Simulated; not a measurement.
# What PBE and CCSD(T) cost for CH5AlMg

CH5AlMg has 8 atoms, and is taken here as neutral and with spin multiplicity 1. A run at the CCSD(T)/def2-TZVPP level (175 basis functions) took 41 s, on 2 threads of an Arm Neoverse V1.

Neighbour distances include: Mg–Al 2.59 Å, Mg–C 2.08 Å, Al–H 1.60 to 1.81 Å, Mg–H 1.96 Å. Single points, run with an electronic-structure code. Settings: def2-TZVPP (175 functions). Each run used 2 threads of an Arm Neoverse V1.
- PBE-D4: 1.8 s; energy −483.26243 hartree
- r²SCAN-D4: 3.9 s; energy −483.50061 hartree
- B3LYP-D4: 2.5 s; energy −483.64438 hartree
- PBE0-D4: 2.5 s; energy −483.31251 hartree, HOMO–LUMO gap 3.34 eV
- ωB97M-V: 9.0 s; energy −483.51753 hartree
- CCSD(T) (7 frozen orbitals): 41 s; energy −482.79523 hartree, correlation energy −0.52944 hartree

At the same numerical settings on the same kind of machine, r²SCAN-D4 took about 2.2 times as long as PBE-D4, ωB97M-V about 5.0 times and CCSD(T) about 23 times.

The CCSD(T) run was launched with `dft run in.yaml --threads 2 --pin off --events-out ev --progress --plain --max-ram 4352MiB`.

Times are wall-clock times, each measured once on a host shared with other jobs, which makes it rough. The program was a development build of December 2026, and later builds may differ in speed. Unless noted, its times include a search for a lower state from other starts. The results hold for the settings shown, and need not be converged.
